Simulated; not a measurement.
# B6F3 at 6 levels of theory: results, times and hardware

B6F3 has 9 atoms, and is taken here as neutral and with spin multiplicity 2. A run at the CCSD(T)/def2-SVP level (126 basis functions) took 70 s, on 4 threads of an Arm Neoverse V2, building on an earlier run. Every run below took under five minutes.

Neighbour distances: B–F 1.29 to 1.33 Å, B–B 1.53 to 1.72 Å. Single points, computed with an electronic-structure code. Settings: unrestricted; no search from other starts; started from an earlier run. Each one ran with 4 threads of an Arm Neoverse V2.

| Method | Basis | Energy (hartree) | Correlation energy (hartree) | Dipole (D) | Wall time | Notes |
| --- | --- | --- | --- | --- | --- | --- |
| PBE-D4 | def2-TZVP (279 functions) | −448.31829 | – | 2.06 | 5.5 s | also forces |
| B97M-V | def2-TZVP (279 functions) | −448.80027 | – | – | 17 s |  |
| r²SCAN-D4 | def2-TZVP (279 functions) | −448.60892 | – | – | 10 s |  |
| PBE0-D4 | def2-TZVP (279 functions) | −448.32919 | – | – | 10 s |  |
| r²SCANh-D4 | def2-TZVP (279 functions) | −448.58440 | – | – | 13 s |  |
| CCSD(T) | def2-SVP (126 functions) | −447.12425 | −1.08899 | – | 70 s | 9 frozen orbitals |

No ratio to PBE-D4/def2-TZVP is drawn for the higher levels, since the runs differ in settings.

The CCSD(T)/def2-SVP run was launched with `dft run in.yaml --threads 4 --pin off --events-out ev --progress --plain --max-ram 4787MiB`.

Each time is the wall time of a single run on a host shared with other jobs, which makes it rough. The program was a development build of December 2026, and later builds may differ in speed. Results belong to these settings; their convergence is not shown here.
